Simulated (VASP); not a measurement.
# What PBEsol and PBE0 cost for Li16Te8O23

The system is a supercell of composition Li16Te8O23 with a charge of +1 per cell. A run at the PBE0 level (47 atoms, 1×1×1 k mesh) took 41 min in VASP, on one NVIDIA H100 GPU and 1 MPI rank on an AMD EPYC 7R13 (Zen 3).

Cell: 47 atoms, edges of 10.792, 10.792 and 12.982 Å, angles of 92.3°, 92.3° and 123.5°, 26.72 Å³ per atom. Single points with forces, stress and populations, run with VASP 6.6.1. Settings: plane waves to 520 eV with PAW (Li_sv, O, Te); a 1×1×1 k mesh; spin-polarised; total moment held.

| Method | Largest force (eV/Å) | Net moment (μB) | Wall time | Hardware | Notes |
| --- | --- | --- | --- | --- | --- |
| PBEsol | 0.221 | 1.00 | 11 min | 1 MPI rank, AMD EPYC 9R45 (Zen 5) | also fields on a grid |
| PBE0 | 0.752 | 1.00 | 41 min | 1 × NVIDIA H100 + 1 MPI rank, AMD EPYC 7R13 (Zen 3) | PRECFOCK = Fast |

No ratio is drawn from the two times, since the runs differ in hardware and settings. The time of PBE0 includes a first step with PBE, which took 4.2 min.

Each step of the PBE0 run was launched with `mpirun -np 1 vasp_gam > vasp.out`.

Times are wall-clock times, each measured once on a host shared with other jobs, which makes it rough. Other jobs may have used the GPU too. The 1×1×1 mesh is coarse, and a denser one would cost more. Results belong to these settings; their convergence is not shown here.
